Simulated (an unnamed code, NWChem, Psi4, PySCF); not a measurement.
# HCl: results and run times by method

HCl has 2 atoms, and is taken here with a charge of −1 and with spin multiplicity 2. A run at the CCSD(T)/def2-TZVPPD level (68 basis functions) finished in 4.2 s in the unnamed code, on 1 thread of an Arm Neoverse V2.

Neighbour distances: Cl–H 1.28 Å. Single points, run with the unnamed code. Settings: unrestricted. Hardware for each run: 1 thread of an Arm Neoverse V2.

| Method | Basis | Energy (hartree) | Correlation energy (hartree) | Wall time | Notes |
| --- | --- | --- | --- | --- | --- |
| PBE | def2-TZVPPD (68 functions) | −460.58322 | – | 13 s |  |
| SVWN5 | def2-TZVPPD (68 functions) | −459.27793 | – | 2.8 s |  |
| r²SCAN | def2-TZVPPD (68 functions) | −460.73860 | – | 17 s |  |
| HF | def2-TZVPPD (68 functions) | −460.03470 | – | 0.99 s |  |
| B3LYP | def2-TZVPPD (68 functions) | −460.79119 | – | 11 s |  |
| HSE06 | def2-TZVPPD (68 functions) | −460.61046 | – | 16 s |  |
| PBE0 | def2-TZVPPD (68 functions) | −460.61852 | – | 11 s |  |
| B2PLYP | def2-TZVPPD (68 functions) | −460.63669 | – | 4.5 s | 5 frozen orbitals |
| MP2 | def2-TZVPPD (68 functions) | −460.24908 | −0.21438 | 1.8 s | 5 frozen orbitals |
| RPA@PBE | def2-TZVPPD (68 functions) | −460.39029 | −0.36899 | 20 s | 5 frozen orbitals |
| CCSD(T) | def2-TZVPPD (68 functions) | −460.27893 | −0.24423 | 4.2 s | 5 frozen orbitals |
| CCSDT | cc-pVDZ (23 functions) | −460.12768 | −0.17017 | 0.91 s | 5 frozen orbitals |
| CCSDT(Q) | cc-pVDZ (23 functions) | −460.12795 | −0.17044 | 2.3 s | 5 frozen orbitals |
| CCSDTQ | cc-pVDZ (23 functions) | −460.12796 | −0.17045 | 20 s | 5 frozen orbitals |
| full CI | 3-21G (15 functions) | −457.77258 | – | 0.44 s | 5 frozen orbitals |

No ratio to PBE/def2-TZVPPD is drawn for the higher levels, because of different settings or searches for a lower state. The highest filled level lies above zero in at least one run, where the extra charge is then held only by the finite basis. MP2/def2-TZVPPD gives 88 % of the correlation energy of CCSD(T)/def2-TZVPPD.

The geometry is the same as above. Single points, computed with Psi4 1.11. Settings: def2-TZVPPD (68 functions); unrestricted.

| Method | Energy (hartree) | Correlation energy (hartree) | Hardware | Notes |
| --- | --- | --- | --- | --- |
| SVWN5 | −459.27793 | – | 1 thread, Intel Xeon Platinum 8259CL (Cascade Lake) | also forces |
| TPSS | −460.79031 | – | 1 thread, Intel Xeon Platinum 8259CL (Cascade Lake) | also forces |
| HF | −460.03470 | – | 1 thread, Intel Xeon Platinum 8259CL (Cascade Lake) | also forces |
| CAM-B3LYP | −460.78432 | – | 1 thread, Intel Xeon Platinum 8259CL (Cascade Lake) | also forces |
| B2PLYP | −460.63669 | – | 1 thread, Intel Xeon Platinum 8259CL (Cascade Lake) | 5 frozen orbitals; density fitting for correlation |
| MP2 | −460.24908 | −0.21438 | 1 thread, Intel Xeon Platinum 8259CL (Cascade Lake) | 5 frozen orbitals |
| MP3 | −460.26916 | −0.23446 | 1 thread, Intel Xeon Platinum 8488C (Sapphire Rapids) | 5 frozen orbitals |
| CCSD(T) | −460.27893 | −0.24423 | 1 thread, Intel Xeon Platinum 8259CL (Cascade Lake) | 5 frozen orbitals |

The highest filled level lies above zero in at least one run, where the extra charge is then held only by the finite basis. MP2 gives 88 % of the correlation energy of CCSD(T). The T1 diagnostic reaches 0.060, so coupled cluster is less dependable here than usual.

The geometry is the same as above. Single points, computed with PySCF 2.14.0. Settings: def2-TZVPPD (68 functions); unrestricted. Hardware for each run: 1 thread of an Arm Neoverse V1.

| Method | Energy (hartree) | Correlation energy (hartree) | Notes |
| --- | --- | --- | --- |
| PBE | −460.58322 | – |  |
| r²SCAN | −460.73860 | – |  |
| PBE0 | −460.61852 | – |  |
| B2PLYP | −460.63669 | – | 5 frozen orbitals |
| CCSD(T) | −460.27893 | −0.24423 | 5 frozen orbitals |

The highest filled level lies above zero in at least one run, where the extra charge is then held only by the finite basis.

The geometry is the same as above. Single points, run with NWChem 7.3.0. Settings: def2-TZVPPD (68 functions); unrestricted. Hardware for each run: 1 thread of an Intel Xeon Platinum 8375C (Ice Lake).

| Method | Energy (hartree) | Correlation energy (hartree) | Notes |
| --- | --- | --- | --- |
| PBE | −460.58322 | – |  |
| r²SCAN | −460.73860 | – |  |
| HF | −460.03470 | – |  |
| PBE0 | −460.61852 | – |  |
| B2PLYP | −460.63669 | – | 5 frozen orbitals |
| MP2 | −460.24908 | −0.21438 | 5 frozen orbitals |
| MP3 | −460.26916 | −0.23446 | 5 frozen orbitals |
| CCSD(T) | −460.27893 | −0.24423 | 5 frozen orbitals |

The highest filled level lies above zero in at least one run, where the extra charge is then held only by the finite basis. MP2 gives 88 % of the correlation energy of CCSD(T).

The CCSD(T)/def2-TZVPPD (unnamed code) run was launched with `dft run run.yaml --threads 1 --pin off --max-ram 3480MiB --events-out events.jsonl --progress --plain --runs-dir runs`.

Times are wall-clock times, each measured once on a host shared with other jobs, which makes it rough. The times of the unnamed code are those of a development build of December 2026. Unless noted, its times include a search for a lower state from other starts. The results hold for the settings shown, and need not be converged.
